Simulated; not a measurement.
# What r²SCAN and CCSD(T) cost for C3H3BO

C3H3BO (SMILES CB=C=C=O) has 8 atoms, and is taken here as neutral and with spin multiplicity 1. A run at the CCSD(T)/def2-SVP level (85 basis functions) took 6.6 s, on 1 thread of an Arm Neoverse V1. Every run below took under ten seconds.

Neighbour distances: C–O 1.16 Å, C–C 1.29 Å, B–C 1.36 to 1.53 Å, C–H 1.10 Å. Single points, computed with an electronic-structure code. Hardware for each run: 1 thread of an Arm Neoverse V1.
- MP2 (def2-TZVPP, 197 functions; 5 frozen orbitals): 5.1 s; energy −215.73022 hartree, correlation energy −0.78777 hartree
- CCSD(T) (def2-SVP, 85 functions; 5 frozen orbitals): 6.6 s; energy −215.38934 hartree, correlation energy −0.69530 hartree

No ratio is drawn from the two times, since the runs differ in settings.

Another geometry was used too. Neighbour distances: C–O 1.16 Å, C–C 1.27 Å, B–C 1.36 to 1.53 Å, C–H 1.09 Å. Single point, run with an electronic-structure code. Settings: def2-SVP (85 functions); no search from other starts. r²SCAN-D4 took 1.9 s on 1 thread of an Arm Neoverse V1. Result: energy −215.87964 hartree.

The CCSD(T)/def2-SVP run was launched with `dft run input.yaml --threads 1 --pin off --max-ram 2610MiB --events-out events.jsonl --progress --plain --runs-dir runs`.

Times are wall-clock times, each measured once on a host shared with other jobs, which makes it rough. The times of the program are those of a development build of December 2026. Unless noted, its times include a search for a lower state from other starts. Results belong to these settings; their convergence is not shown here.
